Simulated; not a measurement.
# Timings for Ta2SiO3: PBE and r²SCAN

The system is a crystal of composition Ta2SiO3. A run at the r²SCAN level (6 atoms, 14×14×14 k mesh) took 1.9 min, on 1 thread of an Intel Xeon Platinum 8488C (Sapphire Rapids).

Cell: 6 atoms, space group Imm2, edges of 5.195 Å, angles of 147.3°, 94.1° and 95°, 12.10 Å³ per atom. Single points with forces and stress, computed with an electronic-structure code. Settings: a 14×14×14 k mesh; no spin polarisation. Each run used 1 thread of an Intel Xeon Platinum 8488C (Sapphire Rapids).
- PBE (plane waves to 420 eV with PAW; also bands on a path, DOS, Bader charges, populations and fields on a grid): 4.1 min; no gap, pressure 0.0 GPa, largest force 0.005 eV/Å
- r²SCAN (plane waves to 500 eV with PAW): 1.9 min; no gap, pressure −4.6 GPa, largest force 0.106 eV/Å

No ratio is drawn from the two times, since the runs differ in settings.

The r²SCAN run was launched with `dft run input.yaml --threads 1 --pin off --max-ram 2560MiB --backend cpu --events-out ev --progress --plain --runs-dir out`.

Each time is the wall time of a single run on a host shared with other jobs, which makes it rough. The times of the program are those of a development build of December 2026. Results belong to these settings; their convergence is not shown here.
